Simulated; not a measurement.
# Timings for LuNi4Au: PBE, r²SCAN and more

The system is a crystal of composition LuNi4Au. A relaxation of cell and atoms at the r²SCAN level (6 atoms, 8×8×8 k mesh) took 77 s, on 8 threads of an Arm Neoverse V2.

Starting cell: 6 atoms, space group F-43m, edges of 4.908 Å, angles of 60°, 13.93 Å³ per atom. Relaxations of cell and atoms, computed with an electronic-structure code. Further output: populations. Settings: spin-polarised.
- PBE (plane waves to 420 eV with PAW; 8×8×8 mesh): 26 s on 8 threads of an Intel Xeon Platinum 8488C (Sapphire Rapids); relaxed volume 13.84 Å³/atom, no gap, net moment 0.00 μB
- PBEsol (plane waves to 420 eV with PAW; 6×6×6 mesh): 21 s on 8 threads of an Arm Neoverse V1; relaxed volume 13.20 Å³/atom, no gap, net moment 0.39 μB
- r²SCAN (plane waves to 500 eV with PAW; 8×8×8 mesh): 77 s on 8 threads of an Arm Neoverse V2; relaxed volume 13.43 Å³/atom, no gap, net moment 1.34 μB

No ratio to PBE is drawn for r²SCAN, since the runs differ in hardware and settings.

The r²SCAN run was launched with `dft run input.yaml --threads 8 --pin off --max-ram 14336MiB --backend cpu --events-out ev --progress --plain --runs-dir out`.

Each time is the wall time of a single run on a host shared with other jobs, which makes it rough. The program was a development build of December 2026, and later builds may differ in speed. With spin, its times can include a search for a lower state. Some runs may not have reached the lowest state. Results belong to these settings; their convergence is not shown here.
